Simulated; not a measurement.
# The cost of calculations on Mg2H6O5

Mg2H6O5 has 13 atoms, and is taken here as neutral and with spin multiplicity 3, which need not be its ground state. A run at the PBE0-D4/def2-TZVP level (255 basis functions) finished in 31 s, on 4 threads of an Arm Neoverse V1.

Neighbour distances: Mg–Mg 2.55 Å, Mg–O 1.81 to 2.11 Å, Mg–H 2.07 Å, O–H 0.96 to 1.04 Å. Single points, run with an electronic-structure code. Settings: def2-TZVP (255 functions); unrestricted; no search from other starts. Hardware for each run: 4 threads of an Arm Neoverse V1.

| Method | Energy (hartree) | Wall time | Notes |
| --- | --- | --- | --- |
| PBE-D4 | −779.53346 | 11 s | started from an earlier run |
| PBE0-D4 | −779.53434 | 31 s |  |

No ratio is drawn from the two times, since the runs differ in settings.

The PBE0-D4 run was launched with `dft run in.yaml --threads 4 --pin off --events-out ev --progress --plain --max-ram 4787MiB`.

Times are wall-clock times, each measured once on a shared host, where other jobs can slow it. The program was a development build of December 2026, and later builds may differ in speed. The results hold for the settings shown, and need not be converged.
